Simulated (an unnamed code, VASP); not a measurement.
# The cost of calculations on RuInI2

The system is a crystal of composition RuInI2. A run at the PBE0+U level (4 atoms, 5×5×2 k mesh) needed 12 min in VASP, with 4 MPI ranks on an AMD EPYC 7R13 (Zen 3).

Starting cell: 4 atoms, space group P4/mmm, edges of 3.918, 3.918 and 8.533 Å, angles of 90°, 32.75 Å³ per atom. Relaxation of cell and atoms, computed with the unnamed code. Settings: plane waves to 420 eV with PAW; a 5×5×2 k mesh; no spin polarisation; LDA. Result: relaxed volume 24.03 Å³/atom, no gap.

Another cell: 4 atoms, space group P4/mmm, edges of 3.645, 3.645 and 8.273 Å, angles of 90°, 27.48 Å³ per atom. Single point with forces and stress, computed with VASP 6.6.1. Settings: plane waves to 400 eV with PAW (I, In_d, Ru_pv); a 5×5×2 k mesh; no spin polarisation. PBE0+U (U = 3 eV on Ru) took 12 min with 4 MPI ranks on an AMD EPYC 7R13 (Zen 3). Result: no gap, pressure −3.4 GPa, largest force 0.756 eV/Å.

The forces show that the atoms are well away from equilibrium. The time of PBE0+U includes a first step with PBE, which took 6.2 s.

Each step of the PBE0+U run was launched with `mpirun -np 4 vasp_std > vasp.out`.

Times are wall-clock times, each measured once on a host shared with other jobs, which makes it rough. Results belong to these settings; their convergence is not shown here.
